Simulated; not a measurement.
# The cost of calculations on CH4NZn

CH4NZn has 7 atoms, and is taken here with a charge of +1 and with spin multiplicity 1. A run at the CCSD(T)/def2-TZVPP level (182 basis functions) took 63 s, on 2 threads of an Arm Neoverse V1. Every run below took under five minutes.

Neighbour distances: C–N 1.22 Å, Zn–H 1.53 to 1.80 Å, N–H 1.02 Å, C–H 1.09 to 1.22 Å. Single points, run with an electronic-structure code. Settings: def2-TZVPP (182 functions). Hardware for each run: 2 threads of an Arm Neoverse V1.

| Method | Energy (hartree) | Correlation energy (hartree) | HOMO–LUMO gap (eV) | Wall time | Notes |
| --- | --- | --- | --- | --- | --- |
| PBE-D4 | −1873.96083 | – | – | 2.2 s |  |
| r²SCAN-D4 | −1874.26934 | – | – | 5.5 s |  |
| B3LYP-D4 | −1874.40249 | – | – | 3.3 s |  |
| PBE0-D4 | −1873.97534 | – | 5.25 | 3.1 s |  |
| ωB97M-V | −1874.19027 | – | – | 10 s |  |
| CCSD(T) | −1873.01850 | −0.87367 | – | 63 s | 11 frozen orbitals |

At the same numerical settings on the same kind of machine, r²SCAN-D4 took about 2.5 times as long as PBE-D4, ωB97M-V about 4.5 times and CCSD(T) about 28 times.

The CCSD(T) run was launched with `dft run in.yaml --threads 2 --pin off --events-out ev --progress --plain --max-ram 4352MiB`.

Times are wall-clock times, each measured once on a host shared with other jobs, which makes it rough. The times of the program are those of a development build of December 2026. Unless noted, its times include a search for a lower state from other starts. Results belong to these settings; their convergence is not shown here.
